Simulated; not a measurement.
# How long does CCSDT(Q) take for CHAlP?

CHAlP has 4 atoms, and is taken here as neutral and with spin multiplicity 2. A run at the CCSDT(Q)/cc-pVDZ level (55 basis functions) finished in 49 s, on 1 thread of an AMD EPYC 9R45 (Zen 5). Every run below took under a minute.

Neighbour distances: C–P 1.63 Å, Al–C 1.97 Å, P–H 1.44 Å. Single points, run with an electronic-structure code. Settings: cc-pVDZ (55 functions). Each one ran with 1 thread of an AMD EPYC 9R45 (Zen 5).

| Method | Energy (hartree) | Correlation energy (hartree) | Dipole (D) | Wall time | Notes |
| --- | --- | --- | --- | --- | --- |
| PBE | −622.02897 | – | – | 4.1 s | unrestricted |
| r²SCAN | −622.29330 | – | 1.03 | 3.8 s | unrestricted; also forces |
| HF | −621.01925 | – | – | 1.7 s | unrestricted |
| B3LYP | −622.41351 | – | – | 1.7 s | unrestricted |
| PBE0 | −622.07977 | – | 0.85 | 1.9 s | unrestricted; also forces |
| r²SCANh | −622.28708 | – | – | 3.3 s | unrestricted |
| B2PLYP | −622.08154 | – | – | 2.7 s | 11 frozen orbitals; unrestricted |
| MP2 | −621.25882 | −0.23959 | – | 1.0 s | 11 frozen orbitals; unrestricted; density fitting |
| RPA@PBE | −621.46832 | −0.48771 | – | 6.0 s | 11 frozen orbitals; unrestricted |
| MRCISD+Q(9,9) | −621.32981 | – | – | 14 s | frozen core; restricted open-shell |
| CCSD(T) | −621.32924 | −0.30999 | – | 19 s | 11 frozen orbitals; unrestricted |
| CCSDT(Q) | −621.33327 | −0.31402 | – | 49 s | 11 frozen orbitals; unrestricted |

No ratio to PBE is drawn for the higher levels, because of different settings or searches for a lower state. ⟨S²⟩ of the unrestricted determinant reaches 1.24, against 0.75 for a pure spin state. CCSDT(Q) lies 4.03 millihartree below CCSD(T). The T1 diagnostic reaches 0.077, so coupled cluster is less dependable here than usual.

The CCSDT(Q) run was launched with `dft run in.yaml --threads 1 --pin off --events-out ev --progress --plain --max-ram 2393MiB`.

Times are wall-clock times, each measured once on a shared host, where other jobs can slow it. The times of the program are those of a development build of December 2026. Unless noted, its times include a search for a lower state from other starts. Results belong to these settings; their convergence is not shown here.
